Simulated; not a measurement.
# Timings for Si2NH5Br: HF and r²SCAN

Si2NH5Br (SMILES [NH2+]=[SiH][SiH2]Br) has 9 atoms, and is taken here with a charge of +1 and with spin multiplicity 1. A run at the r²SCAN-D4/def2-SVP level (107 basis functions) finished in 1.0 s, on 2 threads of an Intel Xeon 6975P-C (Granite Rapids). Every run below took under ten seconds.

Neighbour distances include: Si–Br 2.21 Å, Si–Si 2.37 Å, Si–N 1.68 Å, Si–H 1.46 Å. Single points, computed with an electronic-structure code. Each one ran with 2 threads of an Intel Xeon 6975P-C (Granite Rapids).

| Method | Basis | Energy (hartree) | HOMO–LUMO gap (eV) | Wall time | Notes |
| --- | --- | --- | --- | --- | --- |
| r²SCAN-D4 | def2-SVP (107 functions) | −3210.05341 | 3.23 | 1.0 s | no search from other starts |
| HF | STO-3G (46 functions) | −3172.42135 | – | 0.16 s |  |

No cost ratio is given, since the runs differ in settings.

The r²SCAN-D4/def2-SVP run was launched with `dft run input.yaml --threads 2 --pin off --max-ram 4350MiB --events-out events.jsonl --progress --plain --runs-dir runs`.

Each time is the wall time of a single run on a host shared with other jobs, which makes it rough. The program was a development build of December 2026, and later builds may differ in speed. Unless noted, its times include a search for a lower state from other starts. The results hold for the settings shown, and need not be converged.
